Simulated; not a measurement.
# The cost of calculations on C2H4BClO

C2H4BClO has 9 atoms, and is taken here with a charge of −1 and with spin multiplicity 2. A run at the r²SCAN/cc-pVDZ level (94 basis functions) finished in 11 s, on 2 threads of an Arm Neoverse V1. Every run below took under a minute.

Neighbour distances include: B–Cl 1.74 Å, C–O 1.46 Å, B–O 1.36 Å, C–C 1.53 Å. Single points with forces, run with an electronic-structure code. Each run used 2 threads of an Arm Neoverse V1.

| Method | Basis | Energy (hartree) | Wall time | Notes |
| --- | --- | --- | --- | --- |
| PBEsol | pcseg-2 (210 functions) | −637.18785 | 20 s | unrestricted |
| r²SCAN | cc-pVDZ (94 functions) | −638.75862 | 11 s | restricted open-shell |

No cost ratio is given, since the runs differ in settings.

The r²SCAN/cc-pVDZ run was launched with `dft run in.yaml --threads 2 --pin off --events-out ev --progress --plain --max-ram 4352MiB`.

Each time is the wall time of a single run on a shared host, where other jobs can slow it. The program was a development build of December 2026, and later builds may differ in speed. Unless noted, its times include a search for a lower state from other starts. Results belong to these settings; their convergence is not shown here.
